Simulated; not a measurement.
# C2H9AlBN: results and run times by method

C2H9AlBN has 14 atoms, and is taken here as neutral and with spin multiplicity 1. A run at the CCSD(T)/def2-SVP level (119 basis functions) needed 4.5 s, on 2 threads of an Intel Xeon 6975P-C (Granite Rapids). Every run below took under ten seconds.

Neighbour distances include: Al–N 2.00 Å, Al–C 1.95 to 2.08 Å, C–N 1.48 Å, B–C 1.47 Å. Single points, computed with an electronic-structure code. Each one ran with 2 threads of an Intel Xeon 6975P-C (Granite Rapids).

| Method | Basis | Energy (hartree) | Correlation energy (hartree) | Wall time | Notes |
| --- | --- | --- | --- | --- | --- |
| MP2 | def2-TZVPP (292 functions) | −402.85756 | −0.76351 | 5.4 s | 9 frozen orbitals |
| CCSD(T) | def2-SVP (119 functions) | −402.53548 | −0.70500 | 4.5 s | 9 frozen orbitals |

No ratio is drawn from the two times, since the runs differ in settings.

Another geometry was used too. Neighbour distances include: Al–N 1.98 Å, Al–C 1.98 to 2.05 Å, C–N 1.53 Å, B–C 1.50 Å. Single point, run with an electronic-structure code. Settings: def2-SVP (119 functions); no search from other starts. r²SCAN-D4 took 1.1 s on 2 threads of an Intel Xeon 6975P-C (Granite Rapids). Result: energy −403.32727 hartree, HOMO–LUMO gap 5.03 eV.

The CCSD(T)/def2-SVP run was launched with `dft run input.yaml --threads 2 --pin off --max-ram 5220MiB --events-out events.jsonl --progress --plain --runs-dir runs`.

Each time is the wall time of a single run on a host shared with other jobs, which makes it rough. The times of the program are those of a development build of December 2026. Unless noted, its times include a search for a lower state from other starts. The results hold for the settings shown, and need not be converged.
